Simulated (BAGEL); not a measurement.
# Timings for BNH3O2: HF, B3LYP and more

BNH3O2 has 7 atoms, and is taken here with a charge of −1 and with spin multiplicity 1. A run at the B3LYP/def2-SVPD level (110 basis functions) took 7.2 s in BAGEL, on 1 thread of an Arm Neoverse V2. Every run below took under ten seconds.

Neighbour distances: B–O 1.29 to 1.35 Å, B–N 1.51 Å, O–H 0.96 Å, N–H 1.01 Å. Single points, run with BAGEL 1.2.2. Settings: def2-SVPD (110 functions); density fitting with qzvpp-jkfit. Hardware for each run: 1 thread of an Arm Neoverse V2.
- HF: 1.0 s; energy −230.55127 hartree, HOMO–LUMO gap 8.95 eV
- B3LYP: 7.2 s; energy −231.84454 hartree, HOMO–LUMO gap 3.43 eV
- PBE0: 6.6 s; energy −231.57597 hartree, HOMO–LUMO gap 3.87 eV

No ratio to HF is drawn for B3LYP or PBE0, because of a very short run. The highest filled level lies above zero in at least one run, where the extra charge is then held only by the finite basis.

The B3LYP run was launched with `BAGEL_NUM_THREADS=1 BAGEL input.json > input.out`.

Each time is the wall time of a single run on a shared host, where other jobs can slow it. Results belong to these settings; their convergence is not shown here.
